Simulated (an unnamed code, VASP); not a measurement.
# MnSi2 at 2 levels of theory: results, times and hardware

The system is a crystal of composition MnSi2. A relaxation of cell and atoms at the r²SCAN level (3 atoms, 16×16×8 k mesh) took 3.0 min in the unnamed code, on 1 thread of an Arm Neoverse V1.

Starting cell: 3 atoms, space group P4/mmm, edges of 2.717, 2.717 and 5.171 Å, angles of 90°, 12.73 Å³ per atom. Relaxation of cell and atoms, computed with the unnamed code. Further output: populations. Settings: plane waves to 500 eV with PAW; a 16×16×8 k mesh; spin-polarised. r²SCAN took 3.0 min on 1 thread of an Arm Neoverse V1. Result: relaxed volume 12.80 Å³/atom, no gap, net moment 0.78 μB.

Another cell: 3 atoms, space group P4/mmm, edges of 2.757, 2.757 and 5.130 Å, angles of 90°, 13.00 Å³ per atom. Single point with forces, stress and populations, computed with VASP 6.6.1. Settings: plane waves to 500 eV with PAW (Mn_pv, Si); a 16×16×8 k mesh; spin-polarised; PBE. Result: no gap, pressure −0.1 GPa, net moment 0.49 μB.

A busy host probably lengthened the run of PBE.

The r²SCAN run was launched with `dft run input.yaml --threads 1 --pin off --max-ram 2560MiB --backend cpu --events-out ev --progress --plain --runs-dir out`.

Times are wall-clock times, each measured once on a shared host, where other jobs can slow it. The times of the unnamed code are those of a development build of December 2026. With spin, its times can include a search for a lower state. Some runs may not have reached the lowest state. The results hold for the settings shown, and need not be converged.
